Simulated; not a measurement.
# C4H11BSi: results and run times by method

C4H11BSi (SMILES BC=C[SiH2]CC) has 17 atoms, and is taken here as neutral and with spin multiplicity 1. A run at the r²SCAN-D4/def2-SVP level (143 basis functions) finished in 1.7 s, on 4 threads of an Arm Neoverse V2.

Neighbour distances include: Si–C 1.88 to 1.91 Å, C–C 1.34 to 1.52 Å, B–C 1.54 Å, Si–H 1.47 Å. Single points, run with an electronic-structure code. Each one ran with 4 threads of an Arm Neoverse V2.

| Method | Basis | Energy (hartree) | Wall time | Notes |
| --- | --- | --- | --- | --- |
| r²SCAN-D4 | def2-SVP (143 functions) | −472.96553 | 1.7 s | no search from other starts |
| HF | STO-3G (45 functions) | −465.97571 | 0.16 s |  |

No cost ratio is given, since the runs differ in settings.

The r²SCAN-D4/def2-SVP run was launched with `dft run input.yaml --threads 4 --pin off --max-ram 7830MiB --events-out events.jsonl --progress --plain --runs-dir runs`.

Times are wall-clock times, each measured once on a shared host, where other jobs can slow it. The times of the program are those of a development build of December 2026. Unless noted, its times include a search for a lower state from other starts. The results hold for the settings shown, and need not be converged.
